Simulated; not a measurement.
# Al2SiH at 10 levels of theory: results, times and hardware

Al2SiH has 4 atoms, and is taken here as neutral and with spin multiplicity 4, which need not be its ground state. A run at the CCSDT(Q)/cc-pVTZ level (116 basis functions) needed 58 s, on one NVIDIA H100 GPU and 2 threads of an AMD EPYC 7R13 (Zen 3).

Neighbour distances: Al–Si 2.29 to 2.31 Å, Al–Al 2.72 Å, Al–H 1.59 Å. Single points, run with an electronic-structure code. Settings: cc-pVTZ (116 functions); unrestricted.

| Method | Energy (hartree) | Correlation energy (hartree) | Dipole (D) | Wall time | Hardware | Notes |
| --- | --- | --- | --- | --- | --- | --- |
| PBE | −774.45109 | – | – | 8.0 s | 1 × NVIDIA H100 + 2 threads, AMD EPYC 7R13 (Zen 3) |  |
| r²SCAN | −774.78832 | – | 0.69 | 8.0 s | 1 × NVIDIA H100 + 2 threads, AMD EPYC 7R13 (Zen 3) | also forces |
| HF | −773.27983 | – | – | 7.5 s | 1 thread, AMD EPYC 7R13 (Zen 3) |  |
| B3LYP | −774.91988 | – | – | 3.4 s | 1 × NVIDIA H100 + 2 threads, AMD EPYC 7R13 (Zen 3) |  |
| CAM-B3LYP | −774.85968 | – | – | 3.7 s | 1 × NVIDIA H100 + 2 threads, AMD EPYC 7R13 (Zen 3) |  |
| ωB97M-V | −774.80395 | – | 0.54 | 10 s | 1 × NVIDIA H100 + 2 threads, AMD EPYC 7R13 (Zen 3) | also forces |
| B2PLYP | −774.50553 | – | – | 5.5 s | 1 × NVIDIA H100 + 2 threads, AMD EPYC 7R13 (Zen 3) | 15 frozen orbitals |
| RPA@PBE | −773.68490 | −0.43445 | – | 9.0 s | 1 × NVIDIA H100 + 2 threads, AMD EPYC 7R13 (Zen 3) | 15 frozen orbitals |
| CCSD(T) | −773.54052 | −0.26067 | – | 11 s | 1 × NVIDIA H100 + 2 threads, AMD EPYC 7R13 (Zen 3) | 15 frozen orbitals; also forces |
| CCSDT(Q) | −773.54391 | −0.26406 | – | 58 s | 1 × NVIDIA H100 + 2 threads, AMD EPYC 7R13 (Zen 3) | 15 frozen orbitals |

No ratio to PBE is drawn for the higher levels, because of different settings or searches for a lower state. CCSDT(Q) lies 3.39 millihartree below CCSD(T).

The CCSDT(Q) run was launched with `dft run in.yaml --threads 2 --pin off --events-out ev --progress --plain --max-ram 24576MiB --backend cuda --devices 0, --max-vram 18GiB`.

Times are wall-clock times, each measured once on a host shared with other jobs, which makes it rough. Other jobs may have used the GPU too. The program was a development build of December 2026, and later builds may differ in speed. Unless noted, its times include a search for a lower state from other starts. The results hold for the settings shown, and need not be converged.
